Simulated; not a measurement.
# The cost of calculations on BH4SF

BH4SF has 7 atoms, and is taken here as neutral and with spin multiplicity 1. A geometry optimisation at the B3LYP/def2-SVP level (66 basis functions) took 47 s, on 1 thread of an Intel Xeon Platinum 8259CL (Cascade Lake). Every run below took under a minute.

Neighbour distances at the start: B–F 1.32 Å, S–H 1.36 to 1.38 Å, B–H 1.20 Å. No bond of normal length joins BH2F and H2S, which come within 1.87 Å. Geometry optimisation, run with an electronic-structure code. Settings: def2-SVP (66 functions). B3LYP took 47 s on 1 thread of an Intel Xeon Platinum 8259CL (Cascade Lake). Result: energy −525.12202 hartree, dipole 2.06 D.

Neighbour distances at the start: B–F 1.33 Å, S–H 1.37 to 1.39 Å, B–H 1.20 to 1.21 Å. No bond of normal length joins BH2F and H2S, which come within 1.87 Å. Geometry optimisation, run with an electronic-structure code. Settings: def2-SVP (66 functions). PBE-D4 took 26 s on 1 thread of an Arm Neoverse V1. Result: energy −524.77988 hartree, dipole 3.62 D.

The B3LYP run was launched with `dft run input.yaml --threads 1 --pin off --max-ram 2048MiB --backend cpu --events-out ev --progress --plain --runs-dir out`.

Each time is the wall time of a single run on a shared host, where other jobs can slow it. The times of the program are those of a development build of December 2026. Unless noted, its times include a search for a lower state from other starts. Results belong to these settings; their convergence is not shown here.
